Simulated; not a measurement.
# The cost of calculations on Zr4P4

Zr4P4 has 8 atoms, and is taken here as neutral and with spin multiplicity 3, which need not be its ground state. A run at the MP2/def2-TZVP level (308 basis functions) took 57 s, on 4 threads of an Arm Neoverse V2, building on an earlier run. Every run below took under five minutes.

Neighbour distances: Zr–Zr 2.82 to 3.39 Å, Zr–P 2.51 to 2.67 Å, P–P 2.39 Å. Single points, computed with an electronic-structure code. Settings: unrestricted; no search from other starts. Each one ran with 4 threads of an Arm Neoverse V2.

| Method | Basis | Energy (hartree) | Correlation energy (hartree) | Wall time | Notes |
| --- | --- | --- | --- | --- | --- |
| PBE-D4 | def2-TZVP (308 functions) | −1553.33094 | – | 24 s | core potential; started from an earlier run |
| B97M-V | def2-TZVP (308 functions) | −1553.53711 | – | 88 s | core potential; started from an earlier run |
| r²SCAN-D4 | def2-TZVP (308 functions) | −1553.83930 | – | 57 s | core potential; started from an earlier run |
| HF | STO-3G (144 functions) | −15360.85543 | – | 50 s |  |
| PBE0-D4 | def2-TZVP (308 functions) | −1553.29531 | – | 73 s | core potential; started from an earlier run |
| ωB97X-V | def2-TZVP (308 functions) | −1553.38773 | – | 2.8 min | core potential; started from an earlier run |
| MP2 | def2-TZVP (308 functions) | −1551.05219 | −1.93558 | 57 s | 20 frozen orbitals; core potential; started from an earlier run |

No ratio to PBE-D4/def2-TZVP is drawn for the higher levels, because of a start from an earlier run. ⟨S²⟩ of the unrestricted determinant reaches 3.83, against 2.00 for a pure spin state.

The MP2/def2-TZVP run was launched with `dft run in.yaml --threads 4 --pin off --events-out ev --progress --plain --max-ram 6963MiB`.

Each time is the wall time of a single run on a host shared with other jobs, which makes it rough. The times of the program are those of a development build of December 2026. Results belong to these settings; their convergence is not shown here.
